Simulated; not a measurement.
# How long does HSE06 take for Si12CO22?

The system is a supercell of composition Si12CO22. A run at the HSE06 level (35 atoms, 1×1×1 shifted k mesh) finished in 51 s, on 8 threads of an Arm Neoverse V2, building on an earlier run.

Cell: 35 atoms, edges of 7.454, 7.454 and 10.042 Å, angles of 70.3°, 70.3° and 71.4°, 13.75 Å³ per atom. Single points with forces, computed with an electronic-structure code. Settings: a 1×1×1 shifted k mesh; spin-polarised; total moment held. Hardware for each run: 8 threads of an Arm Neoverse V2.

| Method | Basis | Gap (eV) | Largest force (eV/Å) | Net moment (μB) | Wall time | Notes |
| --- | --- | --- | --- | --- | --- | --- |
| LDA | PAW (an earlier set), 420 eV | 1.60 | 0.418 | 2.00 | 4.6 s |  |
| PBE | PAW (an earlier set), 550 eV | 2.01 | 0.006 | 2.00 | 6.6 s |  |
| r²SCAN | PAW (an earlier set), 500 eV | 2.79 | 0.368 | 2.00 | 11 s |  |
| HSE06 | PAW (an earlier set), 420 eV | 3.72 | 0.477 | 2.00 | 51 s | started from an earlier run; also populations, field gradients and analysis of states |

No ratio to PBE is drawn for r²SCAN or HSE06, since the runs differ in settings. The gap is 2.12 eV wider with HSE06 than with LDA.

The HSE06 run was launched with `dft run input.yaml --threads 8 --pin off --max-ram 19783MiB --backend cpu --events-out ev --progress --plain --runs-dir out`.

Times are wall-clock times, each measured once on a host shared with other jobs, which makes it rough. The program was a development build of December 2026, and later builds may differ in speed. With spin, its times can include a search for a lower state. Gaps lie between the cell's highest filled and lowest empty level on the k mesh. The 1×1×1 mesh is coarse, and a denser one would cost more. The results hold for the settings shown, and need not be converged.
